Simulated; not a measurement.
# ZnSiH3O: results and run times by method

ZnSiH3O (SMILES O[SiH+][ZnH]) has 6 atoms, and is taken here with a charge of +1 and with spin multiplicity 1. A run at the CCSD(T)/def2-TZVP level (134 basis functions) finished in 91 s, on 1 thread of an Arm Neoverse N1. Every run below took under five minutes.

Neighbour distances include: Zn–Si 2.50 Å, Si–O 1.58 Å, Zn–H 1.50 Å, Si–H 1.46 Å. Single points, run with an electronic-structure code. Hardware for each run: 1 thread of an Arm Neoverse N1.
- r²SCAN-D4 (def2-SVP, 78 functions; no search from other starts): 4.2 s; energy −2145.14807 hartree, HOMO–LUMO gap 3.30 eV
- HF (STO-3G, 35 functions): 2.5 s; energy −2118.19334 hartree

No cost ratio is given, since the runs differ in settings.

Another geometry was used too. Neighbour distances include: Zn–Si 2.47 Å, Si–O 1.63 Å, Zn–H 1.53 Å, Si–H 1.51 Å. Single point, run with an electronic-structure code. Settings: def2-TZVP (134 functions). CCSD(T) (11 frozen orbitals) took 91 s on 1 thread of an Arm Neoverse N1. Result: energy −2144.11589 hartree, correlation energy −0.96337 hartree.

The CCSD(T)/def2-TZVP run was launched with `dft run input.yaml --threads 1 --pin off --max-ram 2610MiB --events-out events.jsonl --progress --plain --runs-dir runs`.

Each time is the wall time of a single run on a shared host, where other jobs can slow it. The program was a development build of December 2026, and later builds may differ in speed. Unless noted, its times include a search for a lower state from other starts. The results hold for the settings shown, and need not be converged.
